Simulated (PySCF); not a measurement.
# How long does ωB97X-D take for C8H8GeO2S2?

C8H8GeO2S2 (SMILES COC(=O)c1cc2sc[c]([GeH3])c2s1) has 21 atoms, and is taken here as neutral and with spin multiplicity 1. An NMR calculation at the ωB97X-D/6-31G* level (224 basis functions) took 1.7 min in PySCF, on 1 thread of an Arm Neoverse V1. Every run below took under five minutes.

Neighbour distances include: Ge–C 1.94 Å, C–S 1.72 to 1.74 Å, C–O 1.21 to 1.42 Å, C–C 1.36 to 1.46 Å. NMR calculation, computed with PySCF 2.14.0 (with in-house routines). Settings: 6-31G* (224 functions); density fitting. ωB97X-D took 1.7 min on 1 thread of an Arm Neoverse V1. Result: mean C shielding 71.0 ppm, mean H shielding 27.50 ppm, HOMO–LUMO gap 8.21 eV.

Another geometry was used too. Neighbour distances include: Ge–C 1.93 Å, C–S 1.72 to 1.74 Å, C–O 1.21 to 1.43 Å, C–C 1.37 to 1.47 Å. NMR calculation, computed with PySCF 2.14.0 (with in-house routines). Settings: 6-31G* (224 functions); density fitting. revPBE took 1.7 min on 1 thread of an Arm Neoverse V1. Result: mean C shielding 72.5 ppm, mean H shielding 27.44 ppm, HOMO–LUMO gap 3.24 eV.

Times are wall-clock times, each measured once on a host shared with other jobs, which makes it rough. Results belong to these settings; their convergence is not shown here.
